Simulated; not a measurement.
# How long does r²SCAN take for Lu2SO2?

The system is a crystal of composition Lu2SO2. A relaxation of cell and atoms at the r²SCAN level (5 atoms, 9×9×4 k mesh) needed 86 s, on 1 thread of an Intel Xeon Platinum 8259CL (Cascade Lake). Every run below took under five minutes.

Starting cell: 5 atoms, space group P-3m1, edges of 3.725, 3.725 and 6.512 Å, angles of 90°, 90° and 120°, 15.65 Å³ per atom. Relaxations of cell and atoms, run with an electronic-structure code. Settings: a 9×9×4 k mesh; no spin polarisation.
- PBE (plane waves to 420 eV with PAW): 42 s on 1 thread of an Arm Neoverse V1; relaxed volume 15.68 Å³/atom, gap 3.07 eV
- r²SCAN (plane waves to 500 eV with PAW): 86 s on 1 thread of an Intel Xeon Platinum 8259CL (Cascade Lake); relaxed volume 15.36 Å³/atom, gap 3.49 eV

No cost ratio is given, since the runs differ in hardware and settings.

The r²SCAN run was launched with `dft run input.yaml --threads 1 --pin off --max-ram 2560MiB --backend cpu --events-out ev --progress --plain --runs-dir out`.

Times are wall-clock times, each measured once on a host shared with other jobs, which makes it rough. The times of the program are those of a development build of December 2026. Gaps are read on the k mesh, which can miss the band edges. Results belong to these settings; their convergence is not shown here.
